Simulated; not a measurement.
# What r²SCAN and PBE0 cost for C3H8Ca

C3H8Ca has 12 atoms, and is taken here as neutral and with spin multiplicity 3, which need not be its ground state. A run at the PBE0/def2-TZVPD level (219 basis functions) needed 20 s, on 2 threads of an Arm Neoverse V1. Every run below took under a minute.

Neighbour distances: Ca–C 2.35 to 2.92 Å, C–C 1.54 Å, Ca–H 2.02 Å, C–H 1.11 to 1.13 Å. Single point, run with an electronic-structure code. Settings: def2-TZVPD (219 functions); unrestricted. PBE0 took 20 s on 2 threads of an Arm Neoverse V1. Result: energy −796.29189 hartree.

Another geometry was used too. Neighbour distances: Ca–C 2.32 to 3.07 Å, C–C 1.53 Å, Ca–H 1.83 Å, C–H 1.10 Å. Single point, computed with an electronic-structure code. Settings: def2-SVP (106 functions); unrestricted; no search from other starts. r²SCAN-D4 took 5.4 s on 2 threads of an Arm Neoverse V1. Result: energy −796.28748 hartree.

The PBE0/def2-TZVPD run was launched with `dft run input.yaml --threads 2 --pin off --max-ram 4350MiB --events-out events.jsonl --progress --plain --runs-dir runs`.

Each time is the wall time of a single run on a host shared with other jobs, which makes it rough. The program was a development build of December 2026, and later builds may differ in speed. Unless noted, its times include a search for a lower state from other starts. Results belong to these settings; their convergence is not shown here.
